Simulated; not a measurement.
# SiN2H4 at 2 levels of theory: results, times and hardware

SiN2H4 (SMILES NN=[SiH2]) has 7 atoms, and is taken here as neutral and with spin multiplicity 1. A run at the r²SCAN-D4/def2-SVP level (66 basis functions) took 0.80 s, on 2 threads of an Arm Neoverse V2. Every run below took under ten seconds.

Neighbour distances: Si–N 1.61 Å, N–N 1.40 Å, Si–H 1.45 to 1.46 Å, N–H 1.02 Å. Single points, run with an electronic-structure code. Each one ran with 2 threads of an Arm Neoverse V2.
- r²SCAN-D4 (def2-SVP, 66 functions; no search from other starts): 0.80 s; energy −401.04869 hartree
- HF (STO-3G, 23 functions): 0.06 s; energy −395.27329 hartree

No ratio is drawn from the two times, since the runs differ in settings.

The r²SCAN-D4/def2-SVP run was launched with `dft run input.yaml --threads 2 --pin off --max-ram 4350MiB --events-out events.jsonl --progress --plain --runs-dir runs`.

Each time is the wall time of a single run on a host shared with other jobs, which makes it rough. The program was a development build of December 2026, and later builds may differ in speed. Unless noted, its times include a search for a lower state from other starts. The results hold for the settings shown, and need not be converged.
